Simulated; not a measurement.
# What HF and r²SCAN cost for CBClF

CBClF (SMILES [B][C]Cl.[F]) has 4 atoms, and is taken here as neutral and with spin multiplicity 2. A run at the r²SCAN-D4/def2-SVP level (60 basis functions) finished in 6.3 s, on 1 thread of an Intel Xeon at 2.5 GHz (Skylake/Cascade Lake). Every run below took under ten seconds.

Neighbour distances: C–Cl 1.61 Å, B–C 1.33 Å. No bond of normal length joins CBCl and F, which come within 2.14 Å. Single points, run with an electronic-structure code. Settings: unrestricted. Each one ran with 1 thread of an Intel Xeon at 2.5 GHz (Skylake/Cascade Lake).
- r²SCAN-D4 (def2-SVP, 60 functions; no search from other starts): 6.3 s; energy −622.30220 hartree
- HF (STO-3G, 24 functions): 5.4 s; energy −614.07595 hartree

No ratio is drawn from the two times, since the runs differ in settings. ⟨S²⟩ of the unrestricted determinant reaches 1.85, against 0.75 for a pure spin state.

The r²SCAN-D4/def2-SVP run was launched with `dft run input.yaml --threads 1 --pin off --max-ram 2610MiB --events-out events.jsonl --progress --plain --runs-dir runs`.

Each time is the wall time of a single run on a shared host, where other jobs can slow it. The times of the program are those of a development build of December 2026. Unless noted, its times include a search for a lower state from other starts. Results belong to these settings; their convergence is not shown here.
